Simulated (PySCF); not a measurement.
# What PBE and ωB97X cost for NdH5O

NdH5O has 7 atoms, and is taken here with a charge of +1 and with spin multiplicity 1. A run at the ωB97X level (69 basis functions) finished in 3.5 s in PySCF, on 2 threads of an Arm Neoverse V1, building on an earlier run. Every run below took under ten seconds.

Neighbour distances: Nd–O 2.35 Å, Nd–H 1.90 to 1.91 Å, O–H 0.97 Å. Single points with forces, run with PySCF 2.14.0. Settings: Nd lcecp-2-SVP with ECP48, H def2-SVP, O def2-SVP (69 functions); density fitting; 2 f electrons in the core, outside the multiplicity; started from an earlier run. Hardware for each run: 2 threads of an Arm Neoverse V1.
- PBE: 3.2 s; energy −117.75337 hartree, HOMO–LUMO gap 3.27 eV
- ωB97X: 3.5 s; energy −117.79213 hartree, HOMO–LUMO gap 10.05 eV

No ratio is drawn from the two times, because of a start from an earlier run.

The ωB97X run was launched with `OMP_NUM_THREADS=2 python run.py`.

Each time is the wall time of a single run on a host shared with other jobs, which makes it rough. Results belong to these settings; their convergence is not shown here.
